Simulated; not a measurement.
# What HF and r²SCAN cost for CH3NaSeSi

CH3NaSeSi (SMILES C1[SiH]2[Na-][Se+]12) has 7 atoms, and is taken here as neutral and with spin multiplicity 1. A run at the r²SCAN-D4/def2-SVP level (94 basis functions) needed 9.7 s, on 1 thread of an AMD EPYC (Zen 3). Every run below took under ten seconds.

Neighbour distances include: Si–Se 2.53 Å, Na–Se 2.71 Å, C–Se 1.96 Å, Na–Si 2.81 Å. Single points, run with an electronic-structure code. Each one ran with 1 thread of an AMD EPYC (Zen 3).

| Method | Basis | Energy (hartree) | Wall time | Notes |
| --- | --- | --- | --- | --- |
| r²SCAN-D4 | def2-SVP (94 functions) | −2892.70802 | 9.7 s | no search from other starts |
| HF | STO-3G (44 functions) | −2858.17548 | 1.6 s |  |

No ratio is drawn from the two times, since the runs differ in settings.

The r²SCAN-D4/def2-SVP run was launched with `dft run input.yaml --threads 1 --pin off --max-ram 2610MiB --events-out events.jsonl --progress --plain --runs-dir runs`.

Times are wall-clock times, each measured once on a host shared with other jobs, which makes it rough. The times of the program are those of a development build of December 2026. Unless noted, its times include a search for a lower state from other starts. Results belong to these settings; their convergence is not shown here.
